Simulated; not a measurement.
# The cost of calculations on C3H4FNSSi

C3H4FNSSi (SMILES Fc1ncsc1[SiH3]) has 11 atoms, and is taken here as neutral and with spin multiplicity 1. A run at the CCSD(T)/def2-SVP level (126 basis functions) took 11 s, on 2 threads of an Intel Xeon 6975P-C (Granite Rapids).

Neighbour distances include: C–S 1.74 Å, Si–C 1.88 Å, C–F 1.33 Å, C–N 1.30 to 1.35 Å. Single points, run with an electronic-structure code. Hardware for each run: 2 threads of an Intel Xeon 6975P-C (Granite Rapids).
- MP2 (def2-TZVPP, 295 functions; 15 frozen orbitals): 8.7 s; energy −957.60027 hartree, correlation energy −1.20901 hartree
- CCSD(T) (def2-SVP, 126 functions; 15 frozen orbitals): 11 s; energy −956.87030 hartree, correlation energy −1.04118 hartree

No cost ratio is given, since the runs differ in settings.

Another geometry was used too. Neighbour distances include: C–S 1.73 Å, Si–C 1.88 Å, C–F 1.33 Å, C–N 1.28 to 1.35 Å. Single point, run with an electronic-structure code. Settings: def2-SVP (126 functions); no search from other starts. r²SCAN-D4 took 1.6 s on 2 threads of an Intel Xeon 6975P-C (Granite Rapids). Result: energy −958.38085 hartree, HOMO–LUMO gap 4.44 eV.

The CCSD(T)/def2-SVP run was launched with `dft run input.yaml --threads 2 --pin off --max-ram 5220MiB --events-out events.jsonl --progress --plain --runs-dir runs`.

Times are wall-clock times, each measured once on a shared host, where other jobs can slow it. The times of the program are those of a development build of December 2026. Unless noted, its times include a search for a lower state from other starts. The results hold for the settings shown, and need not be converged.
